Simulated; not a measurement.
# The cost of calculations on AlH3O2BrF

AlH3O2BrF has 8 atoms, and is taken here as neutral and with spin multiplicity 1. A geometry optimisation at the B3LYP-D4/def2-SVP level (107 basis functions) finished in 48 s, on 2 threads of an AMD EPYC 7R43 (Zen 3). Every run below took under a minute.

Neighbour distances at the start: Al–F 1.69 Å, Al–O 1.69 Å, Br–H 1.50 Å, O–H 0.96 Å. No bond of normal length joins AlH2O2F and HBr, which come within 2.12 Å. Geometry optimisation, computed with an electronic-structure code. Settings: def2-SVP (107 functions). B3LYP-D4 took 48 s on 2 threads of an AMD EPYC 7R43 (Zen 3). Result: energy −3068.34337 hartree, dipole 2.35 D.

Neighbour distances at the start: Al–F 1.66 Å, Al–O 1.70 to 1.76 Å, Br–H 1.51 Å, O–H 0.97 Å. No bond of normal length joins AlH2O2F and HBr, which come within 2.20 Å. Geometry optimisation, run with an electronic-structure code. Settings: def2-SVP (107 functions). PBE-D4 took 57 s on 2 threads of an Arm Neoverse V2. Result: energy −3067.55607 hartree, dipole 3.97 D.

The B3LYP-D4 run was launched with `dft run input.yaml --threads 2 --pin off --max-ram 3072MiB --backend cpu --events-out ev --progress --plain --runs-dir out`.

Times are wall-clock times, each measured once on a shared host, where other jobs can slow it. The times of the program are those of a development build of December 2026. Unless noted, its times include a search for a lower state from other starts. The results hold for the settings shown, and need not be converged.
